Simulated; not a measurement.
# How long does r²SCAN take for C4H9FGeO?

C4H9FGeO (SMILES FC[CH]1CO[CH2][GeH2]1) has 16 atoms, and is taken here as neutral and with spin multiplicity 1. A run at the r²SCAN-D4/def2-SVP level (161 basis functions) finished in 2.5 s, on 4 threads of an Arm Neoverse V2. Every run below took under ten seconds.

Neighbour distances include: Ge–C 2.00 Å, C–F 1.38 Å, C–O 1.40 to 1.41 Å, C–C 1.51 to 1.53 Å. Single points, run with an electronic-structure code. Each one ran with 4 threads of an Arm Neoverse V2.
- r²SCAN-D4 (def2-SVP, 161 functions; no search from other starts): 2.5 s; energy −2409.18496 hartree
- HF (STO-3G, 57 functions): 0.24 s; energy −2378.52996 hartree

No cost ratio is given, since the runs differ in settings.

The r²SCAN-D4/def2-SVP run was launched with `dft run input.yaml --threads 4 --pin off --max-ram 7830MiB --events-out events.jsonl --progress --plain --runs-dir runs`.

Each time is the wall time of a single run on a host shared with other jobs, which makes it rough. The times of the program are those of a development build of December 2026. Unless noted, its times include a search for a lower state from other starts. Results belong to these settings; their convergence is not shown here.
